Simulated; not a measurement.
# What PBE and CCSD(T) cost for C3H5FSi

C3H5FSi has 10 atoms, and is taken here as neutral and with spin multiplicity 1. A run at the CCSD(T)/def2-TZVPP level (236 basis functions) finished in 83 s, on 4 threads of an Arm Neoverse V2.

Neighbour distances include: Si–F 1.60 Å, Si–C 1.84 to 2.26 Å, C–C 1.35 to 1.52 Å, Si–H 1.48 Å. Single points, run with an electronic-structure code. Hardware for each run: 4 threads of an Arm Neoverse V2.

| Method | Basis | Energy (hartree) | Correlation energy (hartree) | HOMO–LUMO gap (eV) | Dipole (D) | Wall time | Notes |
| --- | --- | --- | --- | --- | --- | --- | --- |
| PBE-D4 | def2-TZVPP (236 functions) | −506.39158 | – | 5.40 | 1.80 | 1.9 s | also forces |
| r²SCAN-D4 | def2-TZVPP (236 functions) | −506.65256 | – | 5.83 | 1.82 | 3.5 s | also forces |
| B3LYP-D4 | def2-TZVPP (236 functions) | −506.82628 | – | 7.08 | 1.84 | 3.1 s | also forces |
| PBE0-D4 | def2-TZVPP (236 functions) | −506.43509 | – | 7.55 | – | 2.2 s |  |
| ωB97X-V | def2-TZVPP (236 functions) | −506.67774 | – | 12.12 | – | 5.5 s |  |
| B2PLYP | def2-TZVPP (236 functions) | −506.51038 | – | – | – | 4.3 s | 9 frozen orbitals |
| MP2 | def2-QZVPP (448 functions) | −505.95027 | −0.91240 | – | – | 15 s | 9 frozen orbitals |
| CCSD(T) | def2-TZVPP (236 functions) | −505.93538 | −0.91659 | – | – | 83 s | 9 frozen orbitals |

On like hardware and at like settings, r²SCAN-D4/def2-TZVPP took about 1.8 times as long as PBE-D4/def2-TZVPP, and B3LYP-D4/def2-TZVPP about 1.6 times. No ratio to PBE-D4/def2-TZVPP is drawn for the other higher levels, since the runs differ in settings.

The CCSD(T)/def2-TZVPP run was launched with `dft run in.yaml --threads 4 --pin off --events-out ev --progress --plain --max-ram 10444MiB`.

Times are wall-clock times, each measured once on a shared host, where other jobs can slow it. The times of the program are those of a development build of December 2026. Unless noted, its times include a search for a lower state from other starts. Results belong to these settings; their convergence is not shown here.
